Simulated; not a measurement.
# What r²SCAN and HSE06 cost for Zr32P2O62

The system is a supercell of composition Zr32P2O62. A run at the HSE06 level (96 atoms, 1×1×1 shifted k mesh) needed 32 s, on one NVIDIA GB200 GPU and 8 threads of an Arm Neoverse V2. Every run below took under a minute.

Cell: 96 atoms, edges of 10.256, 10.423 and 10.590 Å, angles of 90°, 99.6° and 90°, 11.63 Å³ per atom. Single points with forces, populations and analysis of states, computed with an electronic-structure code. Settings: a 1×1×1 shifted k mesh; no spin polarisation; symmetry off. Each run used one NVIDIA GB200 GPU and 8 threads of an Arm Neoverse V2.
- r²SCAN (plane waves to 500 eV with PAW): 4.4 s; gap 1.73 eV, largest force 0.310 eV/Å
- HSE06 (plane waves to 420 eV with PAW): 32 s; gap 2.38 eV, largest force 0.295 eV/Å

No cost ratio is given, since the runs differ in settings.

The HSE06 run was launched with `dft run in.yaml --threads 8 --pin off --max-ram 118750MiB --runs-dir r --events-out ev --progress --plain --backend cuda --devices 0, --max-vram 170GiB`.

Each time is the wall time of a single run on a shared host, where other jobs can slow it. Other jobs may have used the GPU too. The program was a development build of December 2026, and later builds may differ in speed. Gaps lie between the cell's highest filled and lowest empty level on the k mesh. Results belong to these settings; their convergence is not shown here.
